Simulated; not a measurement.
How long does CCSD(T) take for C5H14N?

C5H14N (SMILES CC(C)(C)C[NH3+]) has 20 atoms, and is taken here with a charge of +1 and with spin multiplicity 1. A run at the CCSD(T)/def2-SVP level (154 basis functions) took 35 s, on 4 threads of an Arm Neoverse V2. Every run below took under a minute.

Neighbour distances: C–N 1.52 Å, C–C 1.54 Å, N–H 1.03 Å, C–H 1.10 to 1.11 Å. Single points, run with an electronic-structure code. Each run used 4 threads of an Arm Neoverse V2.

Method   Basis                       Energy (hartree)  Correlation energy (hartree)  Wall time  Notes
MP2      def2-TZVPP (382 functions)  −252.92529        −1.10102                      12 s       6 frozen orbitals
CCSD(T)  def2-SVP (154 functions)    −252.56345        −1.01468                      35 s       6 frozen orbitals

No cost ratio is given, since the runs differ in settings.

Another geometry was used too. Neighbour distances: C–N 1.49 Å, C–C 1.53 to 1.54 Å, N–H 1.03 Å, C–H 1.09 Å. Single point, computed with an electronic-structure code. Settings: def2-SVP (154 functions); no search from other starts. r²SCAN-D4 took 1.9 s on 4 threads of an Arm Neoverse V2. Result: energy −253.13658 hartree.

The CCSD(T)/def2-SVP run was launched with:
    dft run input.yaml --threads 4 --pin off --max-ram 7830MiB --events-out events.jsonl --progress --plain --runs-dir runs

Times are wall-clock times, each measured once on a shared host, where other jobs can slow it. The times of the program are those of a development build of December 2026. Unless noted, its times include a search for a lower state from other starts. The results hold for the settings shown, and need not be converged.
